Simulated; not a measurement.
# CH5ClFInSi at 2 levels of theory: results, times and hardware

CH5ClFInSi has 10 atoms, and is taken here as neutral and with spin multiplicity 1. A run at the CCSD(T)/def2-SVP level (115 basis functions) took 18 s, on 2 threads of an Intel Xeon Platinum 8259CL (Cascade Lake). Every run below took under a minute.

Neighbour distances include: In–Cl 2.37 Å, In–Si 3.08 Å, In–C 2.19 Å, Si–F 1.68 Å. Single points, run with an electronic-structure code. Settings: core potential. Hardware for each run: 2 threads of an Intel Xeon Platinum 8259CL (Cascade Lake).
- MP2 (def2-TZVPP, 266 functions; 16 frozen orbitals): 11 s; energy −1079.09048 hartree, correlation energy −1.02441 hartree
- CCSD(T) (def2-SVP, 115 functions; 16 frozen orbitals): 18 s; energy −1078.33625 hartree, correlation energy −0.71307 hartree

No ratio is drawn from the two times, since the runs differ in settings.

The CCSD(T)/def2-SVP run was launched with `dft run input.yaml --threads 2 --pin off --max-ram 4350MiB --events-out events.jsonl --progress --plain --runs-dir runs`.

Times are wall-clock times, each measured once on a shared host, where other jobs can slow it. The times of the program are those of a development build of December 2026. Unless noted, its times include a search for a lower state from other starts. The results hold for the settings shown, and need not be converged.
